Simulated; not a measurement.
Timings for CuP: PBE and r²SCAN

The system is a crystal of composition CuP. A run at the r²SCAN level (4 atoms, 12×12×8 k mesh) finished in 22 s, on 1 thread of an Arm Neoverse V1. Every run below took under five minutes.

Cell: 4 atoms, space group P6_3/mmc, edges of 3.665, 3.665 and 4.926 Å, angles of 90°, 90° and 120°, 14.32 Å³ per atom. Single points with forces and stress, computed with an electronic-structure code. Settings: a 12×12×8 k mesh; no spin polarisation. Hardware for each run: 1 thread of an Arm Neoverse V1.

Method  Basis        Gap (eV)  Pressure (GPa)  Wall time  Notes
PBE     PAW, 420 eV  none      0.0             61 s       also bands on a path, DOS, Bader charges, populations and fields on a grid
r²SCAN  PAW, 500 eV  none      −2.6            22 s

No ratio is drawn from the two times, since the runs differ in settings.

The r²SCAN run was launched with:
    dft run input.yaml --threads 1 --pin off --max-ram 2560MiB --backend cpu --events-out ev --progress --plain --runs-dir out

Times are wall-clock times, each measured once on a shared host, where other jobs can slow it. The times of the program are those of a development build of December 2026. The results hold for the settings shown, and need not be converged.
